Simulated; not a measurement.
# The cost of calculations on C2H5B2Cl

C2H5B2Cl has 10 atoms, and is taken here as neutral and with spin multiplicity 3, which need not be its ground state. A run at the CAM-B3LYP-D3(BJ)/aug-cc-pVDZ level (164 basis functions) needed 22 s, on 2 threads of an Intel Xeon 6975P-C (Granite Rapids). Every run below took under a minute.

Neighbour distances include: C–Cl 1.82 Å, B–Cl 1.96 Å, B–C 1.49 to 1.70 Å, B–B 1.60 Å. Single point, computed with an electronic-structure code. Settings: aug-cc-pVDZ (164 functions); unrestricted. CAM-B3LYP-D3(BJ) took 22 s on 2 threads of an Intel Xeon 6975P-C (Granite Rapids). Result: energy −588.84946 hartree.

Another geometry was used too. Neighbour distances include: C–Cl 1.84 Å, B–Cl 1.98 Å, B–C 1.49 to 1.68 Å, B–B 1.60 Å. The geometry need not be a minimum. Single point, run with an electronic-structure code. Settings: 6-31G* (84 functions); restricted open-shell. B97 took 26 s on 2 threads of an Intel Xeon 6975P-C (Granite Rapids). Result: energy −588.78734 hartree.

The CAM-B3LYP-D3(BJ)/aug-cc-pVDZ run was launched with `dft run in.yaml --threads 2 --pin off --events-out ev --progress --plain --max-ram 4352MiB`.

Times are wall-clock times, each measured once on a shared host, where other jobs can slow it. The times of the program are those of a development build of December 2026. Unless noted, its times include a search for a lower state from other starts. Results belong to these settings; their convergence is not shown here.
